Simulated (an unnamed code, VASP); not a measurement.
# How long does G₀W₀@PBE take for BeS?

The system is a crystal of composition BeS. A run at the G₀W₀@PBE level (4 atoms, 6×6×4 k mesh) finished in 20 min in the unnamed code, on 2 threads of an Arm Neoverse V1.

Cell: 4 atoms, space group P6_3mc, edges of 3.434, 3.434 and 5.660 Å, angles of 90°, 90° and 120°, 14.45 Å³ per atom. Single points, run with the unnamed code. Settings: no spin polarisation.

| Method | Basis | k mesh | Gap (eV) | Pressure (GPa) | Largest force (eV/Å) | Wall time | Hardware | Notes |
| --- | --- | --- | --- | --- | --- | --- | --- | --- |
| PBE | PAW, 420 eV | 6×6×4 | 3.69 | 0.4 | 0.005 | 1.1 s | 4 threads, Arm Neoverse V1 | also forces, stress and fields on a grid |
| r²SCAN | PAW, 500 eV | 12×12×4 | 4.09 | 0.0 | 0.001 | 7.9 s | 2 threads, Arm Neoverse V1 | also forces, stress, bands on a path and fields on a grid |
| HF | PAW, 420 eV | 6×6×4 | 11.02 | 5.0 | 0.006 | 51 s | 2 threads, Arm Neoverse V1 | also forces, stress and bands on a path |
| HSE06 | PAW, 420 eV | 6×6×4 | 4.65 | −0.9 | 0.009 | 45 s | 2 threads, Arm Neoverse V1 | also forces, stress, bands on a path and fields on a grid |
| PBE0 | PAW, 420 eV | 6×6×4 | 5.36 | −1.0 | 0.008 | 44 s | 2 threads, Arm Neoverse V1 | also forces, stress, bands on a path and fields on a grid |
| G₀W₀@PBE | PAW, 420 eV | 6×6×4 | 5.09 | – | – | 20 min | 2 threads, Arm Neoverse V1 | 428 empty bands; screening to 220 eV; contour deformation |

No ratio to PBE is drawn for the higher levels, since the runs differ in hardware and settings. The gap is 0.96 eV wider with HSE06 than with PBE. The 5.09 eV of G₀W₀@PBE is a quasiparticle gap; its starting point has 3.69 eV.

The starting cell is the same as above. Relaxation of cell and atoms, computed with VASP 6.6.1. Settings: plane waves to 600 eV with PAW (Be, S); a 6×6×4 k mesh; no spin polarisation. HSE06 result: relaxed volume 14.30 Å³/atom, gap 4.61 eV.

Starting cell: 4 atoms, space group P6_3mc, edges of 3.439, 3.439 and 5.667 Å, angles of 90°, 90° and 120°, 14.51 Å³ per atom. Relaxations of cell and atoms, run with the unnamed code. Further output: fields on a grid. Settings: a 12×12×4 k mesh; no spin polarisation. Each one ran with 2 threads of an Arm Neoverse V1.

| Method | Basis | Relaxed volume (Å³/atom) | Gap (eV) | Wall time |
| --- | --- | --- | --- | --- |
| LDA | PAW, 420 eV | 13.81 | 3.30 | 11 s |
| r²SCAN | PAW, 500 eV | 14.45 | 4.09 | 20 s |

The G₀W₀@PBE run was launched with `dft run input.yaml --threads 2 --pin off --max-ram 2211MiB --backend cpu --events-out ev --progress --plain --runs-dir out`.

Each time is the wall time of a single run on a shared host, where other jobs can slow it. The unnamed code was a development build of December 2026, and later builds may differ in speed. Gaps are read on the k mesh, which can miss the band edges. The results hold for the settings shown, and need not be converged.
